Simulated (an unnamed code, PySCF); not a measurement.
# What r²SCAN and CCSD(T) cost for C5H10B2O

C5H10B2O (SMILES BOBC=CCC=C) has 18 atoms, and is taken here as neutral and with spin multiplicity 1. A run at the CCSD(T)/def2-SVP level (162 basis functions) needed 61 s in the unnamed code, on 4 threads of an Arm Neoverse V1.

Neighbour distances include: B–O 1.33 to 1.35 Å, C–C 1.34 to 1.51 Å, B–C 1.55 Å, C–H 1.09 to 1.11 Å. Single points, computed with the unnamed code. Hardware for each run: 4 threads of an Arm Neoverse V1.
- MP2 (def2-TZVPP, 388 functions; 8 frozen orbitals): 15 s; energy −320.79303 hartree, correlation energy −1.23931 hartree
- CCSD(T) (def2-SVP, 162 functions; 8 frozen orbitals): 61 s; energy −320.32898 hartree, correlation energy −1.13157 hartree

No cost ratio is given, since the runs differ in settings.

Another geometry was used too. Neighbour distances include: B–O 1.29 to 1.30 Å, C–C 1.32 to 1.50 Å, B–C 1.57 Å, C–H 1.08 to 1.09 Å. NMR calculation with field gradients and fields on a grid, run with PySCF 2.14.0 (with in-house routines). Settings: pcSseg-1 (186 functions); density fitting; PBE0. Result: mean C shielding 64.8 ppm, mean H shielding 26.43 ppm, HOMO–LUMO gap 6.15 eV.

Another geometry was used too. Neighbour distances include: B–O 1.29 to 1.31 Å, C–C 1.32 to 1.50 Å, B–C 1.57 Å, C–H 1.08 to 1.09 Å. Single point, computed with the unnamed code. Settings: def2-SVP (162 functions); no search from other starts. r²SCAN-D4 took 2.1 s on 4 threads of an Arm Neoverse V1. Result: energy −321.05603 hartree.

The CCSD(T)/def2-SVP run was launched with `dft run input.yaml --threads 4 --pin off --max-ram 7830MiB --events-out events.jsonl --progress --plain --runs-dir runs`.

Times are wall-clock times, each measured once on a host shared with other jobs, which makes it rough. The unnamed code was a development build of December 2026, and later builds may differ in speed. Unless noted, its times include a search for a lower state from other starts. Results belong to these settings; their convergence is not shown here.
